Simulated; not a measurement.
# Ta2H2O6 at 9 levels of theory: results, times and hardware

Ta2H2O6 has 10 atoms, and is taken here as neutral and with spin multiplicity 1. A run at the CCSD(T)/def2-SVP level (158 basis functions) took 2.3 min, on 4 threads of an Arm Neoverse V1, building on an earlier run.

Neighbour distances include: Ta–Ta 3.05 Å, Ta–O 1.74 to 2.31 Å, O–O 1.47 Å, Ta–H 1.80 Å. Single points, run with an electronic-structure code. Settings: no search from other starts; core potential; started from an earlier run. Each run used 4 threads of an Arm Neoverse V1.

| Method | Basis | Energy (hartree) | Correlation energy (hartree) | HOMO–LUMO gap (eV) | Dipole (D) | Wall time | Notes |
| --- | --- | --- | --- | --- | --- | --- | --- |
| PBE-D4 | def2-TZVP (278 functions) | −566.71945 | – | 3.29 | – | 3.7 s |  |
| B97M-V | def2-TZVP (278 functions) | −566.95497 | – | 3.92 | – | 18 s |  |
| r²SCAN-D4 | def2-TZVP (278 functions) | −566.94392 | – | 3.83 | – | 8.5 s |  |
| B3LYP-D4 | def2-TZVP (278 functions) | −567.12472 | – | 5.33 | – | 7.0 s |  |
| HSE06-D4 | def2-TZVP (278 functions) | −566.55105 | – | 5.07 | 1.42 | 10 s | also forces |
| PBE0-D4 | def2-TZVP (278 functions) | −566.57186 | – | 5.86 | – | 8.5 s |  |
| MP2 | def2-TZVP (278 functions) | −565.71572 | −2.16808 | – | – | 8.0 s | 6 frozen orbitals |
| RPA@PBE | def2-TZVP (278 functions) | −566.49869 | −3.11936 | – | – | 14 s | 6 frozen orbitals |
| CCSD(T) | def2-SVP (158 functions) | −564.69814 | −1.76869 | – | – | 2.3 min | 6 frozen orbitals |

No ratio to PBE-D4/def2-TZVP is drawn for the higher levels, because of different settings or a start from an earlier run.

The CCSD(T)/def2-SVP run was launched with `dft run in.yaml --threads 4 --pin off --events-out ev --progress --plain --max-ram 4787MiB`.

Each time is the wall time of a single run on a shared host, where other jobs can slow it. The times of the program are those of a development build of December 2026. Results belong to these settings; their convergence is not shown here.
